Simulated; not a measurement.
# How long does r²SCAN take for CHF2MgSi?

CHF2MgSi (SMILES C#[Si][Mg-]([F])[F]) has 6 atoms, and is taken here with a charge of −1 and with spin multiplicity 3, which need not be its ground state. A run at the r²SCAN-D4/def2-SVPD level (119 basis functions) needed 12 s, on 2 threads of an Intel Xeon at 2.5 GHz (Skylake/Cascade Lake). Every run below took under a minute.

Neighbour distances: Mg–Si 2.50 Å, Mg–F 1.81 Å, Si–C 1.80 Å, C–H 1.10 Å. Single points, run with an electronic-structure code. Settings: unrestricted. Each run used 2 threads of an Intel Xeon at 2.5 GHz (Skylake/Cascade Lake).
- r²SCAN-D4 (def2-SVPD, 119 functions; no search from other starts): 12 s; energy −727.51122 hartree
- HF (STO-3G, 34 functions): 3.9 s; energy −716.48450 hartree

No ratio is drawn from the two times, since the runs differ in settings. ⟨S²⟩ of the unrestricted determinant reaches 2.54, against 2.00 for a pure spin state.

The r²SCAN-D4/def2-SVPD run was launched with `dft run input.yaml --threads 2 --pin off --max-ram 4350MiB --events-out events.jsonl --progress --plain --runs-dir runs`.

Each time is the wall time of a single run on a shared host, where other jobs can slow it. The program was a development build of December 2026, and later builds may differ in speed. Unless noted, its times include a search for a lower state from other starts. The results hold for the settings shown, and need not be converged.
